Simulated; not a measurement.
# What PBE and CCSD(T) cost for BSiNH4S

BSiNH4S has 8 atoms, and is taken here as neutral and with spin multiplicity 1. A run at the CCSD(T)/def2-TZVPP level (202 basis functions) needed 68 s, on 2 threads of an Arm Neoverse V2. Every run below took under five minutes.

Neighbour distances include: N–S 1.73 Å, Si–N 1.75 Å, B–N 1.42 Å, S–H 1.34 Å. Single points, run with an electronic-structure code. Settings: def2-TZVPP (202 functions). Hardware for each run: 2 threads of an Arm Neoverse V2.
- PBE-D4: 2.6 s; energy −769.28752 hartree
- r²SCAN-D4: 6.5 s; energy −769.60460 hartree
- B3LYP-D4: 3.5 s; energy −769.77266 hartree
- PBE0-D4: 3.9 s; energy −769.35230 hartree, HOMO–LUMO gap 4.36 eV
- ωB97M-V: 12 s; energy −769.63810 hartree
- CCSD(T) (12 frozen orbitals): 68 s; energy −768.61659 hartree, correlation energy −0.66634 hartree

With matching settings and hardware, r²SCAN-D4 took about 2.5 times as long as PBE-D4, ωB97M-V about 4.4 times and CCSD(T) about 26 times.

The CCSD(T) run was launched with `dft run in.yaml --threads 2 --pin off --events-out ev --progress --plain --max-ram 4352MiB`.

Each time is the wall time of a single run on a host shared with other jobs, which makes it rough. The times of the program are those of a development build of December 2026. Unless noted, its times include a search for a lower state from other starts. The results hold for the settings shown, and need not be converged.
